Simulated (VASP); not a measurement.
# OF2: results and run times by method

The system is a periodic cell of composition OF2. A run at the r²SCAN+rVV10 level (6 atoms, 8×8×8 k mesh) took 12 min in VASP, with 1 MPI rank on an Intel Xeon.

Cell: 6 atoms, edges of 5.631 Å, angles of 120.3°, 120.3° and 89.4°, 20.93 Å³ per atom. Single points with forces, stress and fields on a grid, computed with VASP 6.6.1. Settings: no spin polarisation.

| Method | Basis | k mesh | Gap (eV) | Pressure (GPa) | Wall time | Hardware |
| --- | --- | --- | --- | --- | --- | --- |
| PBEsol | PAW (F, O), 600 eV | 6×6×6 | none | −0.3 | 1.9 min | 1 MPI rank, AMD EPYC (Zen 5) |
| r²SCAN+rVV10 | PAW (F, O), 520 eV | 8×8×8 | none | −0.2 | 12 min | 1 MPI rank, Intel Xeon |

No ratio is drawn from the two times, since the runs differ in hardware and settings. The time of r²SCAN+rVV10 includes a first step with PBE, which took 2.5 min.

Each step of the r²SCAN+rVV10 run was launched with `mpirun -np 1 vasp_std > vasp.out`.

Times are wall-clock times, each measured once on a shared host, where other jobs can slow it. The results hold for the settings shown, and need not be converged.
